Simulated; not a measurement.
# Timings for SiH4Se3: B3LYP and PBE0

SiH4Se3 has 8 atoms, and is taken here with a charge of +1 and with spin multiplicity 2. A run at the PBE0/def2-TZVPD level (250 basis functions) finished in 75 s, on 2 threads of an Arm Neoverse V2. Every run below took under five minutes.

Neighbour distances: Si–Se 2.28 Å, Se–H 1.47 Å, Si–H 1.49 Å. Single point, run with an electronic-structure code. Settings: def2-TZVPD (250 functions); unrestricted. PBE0 took 75 s on 2 threads of an Arm Neoverse V2. Result: energy −7495.36208 hartree.

Another geometry was used too. Neighbour distances: Si–Se 2.27 Å, Se–H 1.47 Å, Si–H 1.48 Å. Single point with forces, computed with an electronic-structure code. Settings: def2-TZVPD (250 functions); unrestricted. B3LYP-D3(BJ)-ATM took 67 s on 4 threads of an Intel Xeon Platinum 8375C (Ice Lake). Result: energy −7496.47942 hartree.

The PBE0 run was launched with `dft run input.yaml --threads 2 --pin off --max-ram 6090MiB --events-out events.jsonl --progress --plain --runs-dir runs`.

Each time is the wall time of a single run on a host shared with other jobs, which makes it rough. The program was a development build of December 2026, and later builds may differ in speed. Unless noted, its times include a search for a lower state from other starts. Results belong to these settings; their convergence is not shown here.
